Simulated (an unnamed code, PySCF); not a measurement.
# The cost of calculations on C3H4F2O

C3H4F2O (SMILES CC(F)C(=O)F) has 10 atoms, and is taken here as neutral and with spin multiplicity 1. A run at the CCSD(T)/def2-SVP level (104 basis functions) finished in 13 s in the unnamed code, on 2 threads of an Intel Xeon at 2.7 GHz.

Neighbour distances: C–F 1.34 to 1.36 Å, C–O 1.18 Å, C–C 1.51 Å, C–H 1.10 to 1.11 Å. Single points, computed with the unnamed code. Each run used 2 threads of an Intel Xeon at 2.7 GHz.
- MP2 (def2-TZVPP, 242 functions; 6 frozen orbitals): 7.5 s; energy −391.06147 hartree, correlation energy −1.21502 hartree
- CCSD(T) (def2-SVP, 104 functions; 6 frozen orbitals): 13 s; energy −390.38272 hartree, correlation energy −1.00971 hartree

No cost ratio is given, since the runs differ in settings.

Another geometry was used too. Neighbour distances: C–F 1.37 Å, C–O 1.17 Å, C–C 1.51 to 1.53 Å, C–H 1.09 to 1.10 Å. NMR calculation with field gradients, run with PySCF 2.14.0 (with in-house routines). Settings: pcSseg-1 (122 functions); density fitting; PBE0. Result: mean C shielding 94.3 ppm, mean H shielding 29.09 ppm, HOMO–LUMO gap 8.49 eV.

Neighbour distances: C–F 1.37 Å, C–O 1.17 Å, C–C 1.51 to 1.53 Å, C–H 1.09 to 1.10 Å. Single point, computed with the unnamed code. Settings: def2-SVP (104 functions); no search from other starts. r²SCAN-D4 took 1.7 s on 2 threads of an Intel Xeon at 2.7 GHz. Result: energy −391.15218 hartree.

The CCSD(T)/def2-SVP run was launched with `dft run input.yaml --threads 2 --pin off --max-ram 4350MiB --events-out events.jsonl --progress --plain --runs-dir runs`.

Each time is the wall time of a single run on a host shared with other jobs, which makes it rough. The times of the unnamed code are those of a development build of December 2026. Unless noted, its times include a search for a lower state from other starts. The results hold for the settings shown, and need not be converged.
